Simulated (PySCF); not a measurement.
# Timings for C6H9N: PBE0 and B3LYP

C6H9N (SMILES CC1CC1(C)C#N) has 16 atoms, and is taken here as neutral and with spin multiplicity 1. An NMR calculation at the B3LYP/6-311+G(2d,p) level (243 basis functions) needed 53 s in PySCF, on 1 thread of an Arm Neoverse V2. Every run below took under a minute.

Neighbour distances: C–N 1.15 Å, C–C 1.42 to 1.52 Å, C–H 1.08 to 1.09 Å. NMR calculations with field gradients, run with PySCF 2.14.0 (with in-house routines). Settings: density fitting. Each one ran with 1 thread of an Arm Neoverse V2.

| Method | Basis | Mean C shielding (ppm) | Mean H shielding (ppm) | HOMO–LUMO gap (eV) | Wall time |
| --- | --- | --- | --- | --- | --- |
| B3LYP | 6-311+G(2d,p) (243 functions) | 145.8 | 30.97 | 7.82 | 53 s |
| PBE0 | pcSseg-1 (164 functions) | 148.5 | 30.54 | 9.13 | 15 s |

No ratio is drawn from the two times, since the runs differ in settings.

Times are wall-clock times, each measured once on a shared host, where other jobs can slow it. The results hold for the settings shown, and need not be converged.
